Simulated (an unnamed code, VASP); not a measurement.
# Timings for V18: r²SCAN

The system is an interface cell of composition V18. A relaxation of the atoms and part of the cell at the r²SCAN+rVV10 level (18 atoms, 12×12×4 k mesh) needed 5.7 min in the unnamed code, on 4 threads of an AMD EPYC 7R43 (Zen 3).

Starting cell: 18 atoms, edges of 4.210, 4.210 and 15.451 Å, angles of 90°, 90° and 120°. Relaxation of the atoms and part of the cell, run with the unnamed code. Further output: fields on a grid. Settings: plane waves to 500 eV with PAW (an earlier set); a 12×12×4 k mesh; no spin polarisation. r²SCAN+rVV10 took 5.7 min on 4 threads of an AMD EPYC 7R43 (Zen 3). Result: no gap.

Another structure of this composition: 18 atoms, edges of 4.239, 4.239 and 15.576 Å, angles of 90°, 90° and 120°. Single point with forces, stress and fields on a grid, computed with VASP 6.6.1. Settings: plane waves to 400 eV with PAW (V_sv); a 15×15×6 k mesh; no spin polarisation; PBE. Result: no gap, largest force 0.010 eV/Å.

The r²SCAN+rVV10 run was launched with `dft run input.yaml --threads 4 --pin off --max-ram 10240MiB --backend cpu --events-out ev --progress --plain --runs-dir out`.

Each time is the wall time of a single run on a host shared with other jobs, which makes it rough. The unnamed code was a development build of December 2026, and later builds may differ in speed. The results hold for the settings shown, and need not be converged.
